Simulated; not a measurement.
# Timings for GdNi4In: PBE, r²SCAN and more

The system is a crystal of composition GdNi4In. A relaxation of cell and atoms at the r²SCAN level (6 atoms, 8×8×8 k mesh) finished in 92 s, on 8 threads of an Arm Neoverse V1. Every run below took under five minutes.

Starting cell: 6 atoms, space group F-43m, edges of 4.973 Å, angles of 60°, 14.50 Å³ per atom. Relaxations of cell and atoms, computed with an electronic-structure code. Further output: populations. Settings: an 8×8×8 k mesh; spin-polarised.

| Method | Basis | Relaxed volume (Å³/atom) | Gap (eV) | Net moment (μB) | Wall time | Hardware | Notes |
| --- | --- | --- | --- | --- | --- | --- | --- |
| PBE | PAW, 420 eV | 14.82 | none | 6.97 | 29 s | 8 threads, Arm Neoverse V2 |  |
| PBEsol | PAW, 420 eV | 14.08 | none | 6.97 | 24 s | 8 threads, Arm Neoverse V2 |  |
| r²SCAN | PAW, 500 eV | 14.35 | none | 6.95 | 92 s | 8 threads, Arm Neoverse V1 | also fields on a grid |

No ratio to PBE is drawn for r²SCAN, since the runs differ in hardware and settings.

The r²SCAN run was launched with `dft run input.yaml --threads 8 --pin off --max-ram 14336MiB --backend cpu --events-out ev --progress --plain --runs-dir out`.

Times are wall-clock times, each measured once on a shared host, where other jobs can slow it. The times of the program are those of a development build of December 2026. Some runs may not have reached the lowest state. The results hold for the settings shown, and need not be converged.
